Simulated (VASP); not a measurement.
Timings for RuCu2SnSe4: PBE and r²SCAN

The system is a crystal of composition RuCu2SnSe4. A run at the r²SCAN level (8 atoms, 5×5×5 k mesh) needed 12 min in VASP, with 1 MPI rank on an Intel Xeon Platinum 8488C (Sapphire Rapids).

Cell: 8 atoms, space group I-42m, edges of 5.698, 5.698 and 6.978 Å, angles of 65.9°, 65.9° and 90°, 23.12 Å³ per atom. Single point with forces and stress, computed with VASP 6.6.1. Settings: plane waves to 660 eV with PAW (Cu, Ru_pv, Se, Sn_d); a 5×5×5 k mesh; no spin polarisation. r²SCAN took 12 min with 1 MPI rank on an Intel Xeon Platinum 8488C (Sapphire Rapids). Result: no gap, pressure −0.7 GPa, largest force 1.011 eV/Å.

The forces show that the atoms are well away from equilibrium. The time of r²SCAN includes a first step with PBE, which took 4.5 min.

Another cell: 8 atoms, space group I-42m, edges of 5.701, 5.701 and 6.974 Å, angles of 65.9°, 65.9° and 90°, 23.12 Å³ per atom. Single point with forces, stress and fields on a grid, computed with VASP 6.6.1. Settings: plane waves to 520 eV with PAW (Cu, Ru_pv, Se, Sn_d); a 7×7×7 k mesh; no spin polarisation. PBE took 12 min with 1 MPI rank on an AMD EPYC 7R13 (Zen 3). Result: no gap, pressure 1.9 GPa, largest force 1.034 eV/Å.

The forces show that the atoms are well away from equilibrium.

Each step of the r²SCAN run was launched with:
    mpirun -np 1 vasp_std > vasp.out

Times are wall-clock times, each measured once on a host shared with other jobs, which makes it rough. The results hold for the settings shown, and need not be converged.
